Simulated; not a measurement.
# How long does CCSD(T) take for BNHS?

BNHS has 4 atoms, and is taken here with a charge of +1 and with spin multiplicity 1. A run at the CCSD(T)/def2-QZVPP level (214 basis functions) took 61 s, on 1 thread of an Arm Neoverse N1. Every run below took under five minutes.

Neighbour distances: N–S 1.59 Å, B–N 1.26 Å, B–H 1.17 Å. Single points, computed with an electronic-structure code.

| Method | Basis | Energy (hartree) | Correlation energy (hartree) | Wall time | Hardware | Notes |
| --- | --- | --- | --- | --- | --- | --- |
| BLYP | def2-QZVPP (214 functions) | −478.08398 | – | 55 s | 1 thread, Arm Neoverse N1 | unrestricted |
| PBE | def2-QZVPP (214 functions) | −477.81718 | – | 46 s | 1 thread, Arm Neoverse N1 | unrestricted |
| B97M-V | def2-QZVPP (214 functions) | −477.97950 | – | 2.5 min | 1 thread, Arm Neoverse N1 | unrestricted |
| r²SCAN | def2-QZVPP (214 functions) | −478.01295 | – | 83 s | 1 thread, Arm Neoverse N1 | unrestricted |
| HF | def2-QZVPP (214 functions) | −476.98476 | – | 26 s | 1 thread, Arm Neoverse N1 | unrestricted |
| B3LYP | def2-QZVPP (214 functions) | −478.11264 | – | 52 s | 1 thread, Arm Neoverse N1 | unrestricted |
| PBE0 | def2-QZVPP (214 functions) | −477.84571 | – | 42 s | 1 thread, Arm Neoverse N1 | unrestricted |
| ωB97M-V | def2-QZVPP (214 functions) | −478.03348 | – | 74 s | 1 thread, Arm Neoverse N1 | unrestricted |
| B2PLYP | def2-QZVPP (214 functions) | −477.90549 | – | 59 s | 1 thread, Arm Neoverse N1 | 7 frozen orbitals; unrestricted |
| MP2 | cc-pVDZ (51 functions) | −477.24369 | −0.31936 | 2.6 s | 1 thread, Arm Neoverse V1 | 7 frozen orbitals; unrestricted; also forces |
| RPA@PBE | cc-pVDZ (51 functions) | −477.44072 | −0.54782 | 9.0 s | 1 thread, Arm Neoverse V1 | 7 frozen orbitals; unrestricted |
| CCSD(T) | def2-QZVPP (214 functions) | −477.43798 | −0.50336 | 61 s | 1 thread, Arm Neoverse N1 | 7 frozen orbitals |

No ratio to PBE/def2-QZVPP is drawn for the higher levels, because of different hardware or settings or searches for a lower state. ⟨S²⟩ of the unrestricted determinant reaches 1.04, against 0.00 for a pure spin state.

The CCSD(T)/def2-QZVPP run was launched with `dft run in.yaml --threads 1 --pin off --events-out ev --progress --plain --max-ram 2393MiB`.

Times are wall-clock times, each measured once on a shared host, where other jobs can slow it. The times of the program are those of a development build of December 2026. Unless noted, its times include a search for a lower state from other starts. Results belong to these settings; their convergence is not shown here.
